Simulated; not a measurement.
# What HF and r²SCAN cost for CH3NSi2

CH3NSi2 has 7 atoms, and is taken here as neutral and with spin multiplicity 1. A run at the r²SCAN-D4/def2-SVP level (79 basis functions) finished in 1.7 s, on 1 thread of an Intel Xeon at 2.7 GHz. Every run below took under ten seconds.

Neighbour distances: Si–Si 2.29 Å, Si–N 1.74 Å, C–N 1.18 Å, Si–H 1.47 to 1.48 Å. Single points, computed with an electronic-structure code. Each run used 1 thread of an Intel Xeon at 2.7 GHz.
- r²SCAN-D4 (def2-SVP, 79 functions; no search from other starts): 1.7 s; energy −673.18704 hartree, HOMO–LUMO gap 1.71 eV
- HF (STO-3G, 31 functions): 0.22 s; energy −664.02959 hartree

No ratio is drawn from the two times, since the runs differ in settings.

The r²SCAN-D4/def2-SVP run was launched with `dft run input.yaml --threads 1 --pin off --max-ram 2610MiB --events-out events.jsonl --progress --plain --runs-dir runs`.

Times are wall-clock times, each measured once on a shared host, where other jobs can slow it. The times of the program are those of a development build of December 2026. Unless noted, its times include a search for a lower state from other starts. The results hold for the settings shown, and need not be converged.
